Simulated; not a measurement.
# Timings for TaSb2N3: PBEsol and r²SCAN

The system is a crystal of composition TaSb2N3. A relaxation of cell and atoms at the r²SCAN level (12 atoms, 6×6×6 k mesh) needed 2.5 min, on 2 threads of an Intel Xeon 6975P-C (Granite Rapids). Every run below took under five minutes.

Starting cell: 12 atoms, space group P-62m, edges of 5.607, 5.607 and 6.270 Å, angles of 90°, 90° and 120°, 14.22 Å³ per atom. Relaxation of cell and atoms, computed with an electronic-structure code. Settings: plane waves to 500 eV with PAW; a 6×6×6 k mesh; no spin polarisation. r²SCAN took 2.5 min on 2 threads of an Intel Xeon 6975P-C (Granite Rapids). Result: relaxed volume 14.54 Å³/atom, no gap.

Starting cell: 12 atoms, space group P-62m, edges of 5.608, 5.608 and 6.130 Å, angles of 90°, 90° and 120°, 13.91 Å³ per atom. Relaxation of cell and atoms, computed with an electronic-structure code. Settings: plane waves to 420 eV with PAW; a 6×6×6 k mesh; no spin polarisation. PBEsol took 2.1 min on 2 threads of an Intel Xeon Platinum 8259CL (Cascade Lake). Result: relaxed volume 14.19 Å³/atom, no gap.

The r²SCAN run was launched with `dft run input.yaml --threads 2 --pin off --max-ram 5120MiB --backend cpu --events-out ev --progress --plain --runs-dir out`.

Each time is the wall time of a single run on a host shared with other jobs, which makes it rough. The times of the program are those of a development build of December 2026. Results belong to these settings; their convergence is not shown here.
